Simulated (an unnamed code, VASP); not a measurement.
Al14 at 2 levels of theory: results, times and hardware

The system is a slab of composition Al14. A run at the r²SCAN level (14 atoms, 12×12×1 k mesh) finished in 32 s in the unnamed code, on 1 thread of an Intel Xeon 6975P-C (Granite Rapids).

Starting cell: 14 atoms, edges of 2.857, 6.999 and 25.722 Å, angles of 90°. Relaxation of the atoms, run with VASP 6.6.1. Settings: plane waves to 450 eV with PAW (Al); a 12×5×1 k mesh; no spin polarisation; PBE. Result: no gap.

Another structure of this composition: 14 atoms, edges of 2.822, 2.822 and 45.102 Å, angles of 90°, 90° and 120°. Single point with forces, stress and fields on a grid, run with the unnamed code. Settings: plane waves to 500 eV with PAW; a 12×12×1 k mesh; no spin polarisation. r²SCAN took 32 s on 1 thread of an Intel Xeon 6975P-C (Granite Rapids). Result: no gap, largest force 0.123 eV/Å.

The r²SCAN run was launched with:
    dft run input.yaml --threads 1 --pin off --max-ram 2560MiB --backend cpu --events-out ev --progress --plain --runs-dir out

Each time is the wall time of a single run on a shared host, where other jobs can slow it. The unnamed code was a development build of December 2026, and later builds may differ in speed. Results belong to these settings; their convergence is not shown here.
